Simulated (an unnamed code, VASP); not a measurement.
# What PBE and HSE06 cost for KTaO3

The system is a periodic cell of composition KTaO3.

Cell: 40 atoms, space group Pm-3m, edges of 8.049 Å, angles of 90°, 13.04 Å³ per atom. Single points with forces, computed with the unnamed code. Settings: no spin polarisation. Hardware for each run: one NVIDIA H100 GPU and 2 threads of an AMD EPYC 7R13 (Zen 3).

| Method | Basis | k mesh | Gap (eV) | Pressure (GPa) | Notes |
| --- | --- | --- | --- | --- | --- |
| PBE | PAW, 420 eV | 1×1×1 | 1.81 | – |  |
| r²SCAN | PAW, 500 eV | 1×1×1 shifted | 3.47 | −5.1 | also stress |
| HSE06 | PAW, 420 eV | 1×1×1 shifted | 4.50 | −5.7 | also stress |

No ratio to PBE is drawn for r²SCAN or HSE06, since the runs differ in settings.

Another cell: 40 atoms, space group Pm-3m, edges of 7.971 Å, angles of 90°, 12.66 Å³ per atom. Single points, computed with VASP 6.6.1. Settings: no spin polarisation.

| Method | Basis | k mesh | Gap (eV) | Pressure (GPa) | Wall time | Hardware | Notes |
| --- | --- | --- | --- | --- | --- | --- | --- |
| PBE | PAW (K_sv, O, Ta_pv), 600 eV | 1×1×1 shifted | 3.15 | 6.3 | 9.6 min | 1 MPI rank, Intel Xeon Platinum 8488C (Sapphire Rapids) | symmetry off |
| r²SCAN | PAW (K_sv, O, Ta_pv), 520 eV | 1×1×1 shifted | 3.57 | 1.6 | 30 min | 1 MPI rank, Intel Xeon Platinum 8259CL (Cascade Lake) | symmetry off |
| HSE06 | PAW (K_sv, O, Ta_pv), 520 eV | 1×1×1 | 3.23 | 2.0 | 14 min | 1 MPI rank, AMD EPYC 7R43 (Zen 3) | PRECFOCK = Fast; also fields on a grid |
| HSE06 | PAW (K_sv, O, Ta_pv), 520 eV | 1×1×1 | 3.23 | 2.0 | 2.6 min | 1 × NVIDIA H100 + 1 MPI rank, AMD EPYC 7R13 (Zen 3) | PRECFOCK = Fast |

No ratio to PBE is drawn for r²SCAN, HSE06 (CPU) or HSE06 (GPU), since the runs differ in hardware and settings. The times of r²SCAN, HSE06 (CPU) and HSE06 (GPU) include a first step with PBE, which took 8.2 min, 2.7 min and 33 s. A busy host probably lengthened the run of HSE06 (GPU).

Each step of the HSE06 (VASP, GPU) run was launched with `mpirun -np 1 vasp_gam > vasp.out`.

Each time is the wall time of a single run on a shared host, where other jobs can slow it. Other jobs may have used the GPU too. The unnamed code was a development build of December 2026. Gaps are read on the k mesh, which can miss the band edges. The 1×1×1 mesh is coarse, and a denser one would cost more. The results hold for the settings shown, and need not be converged.
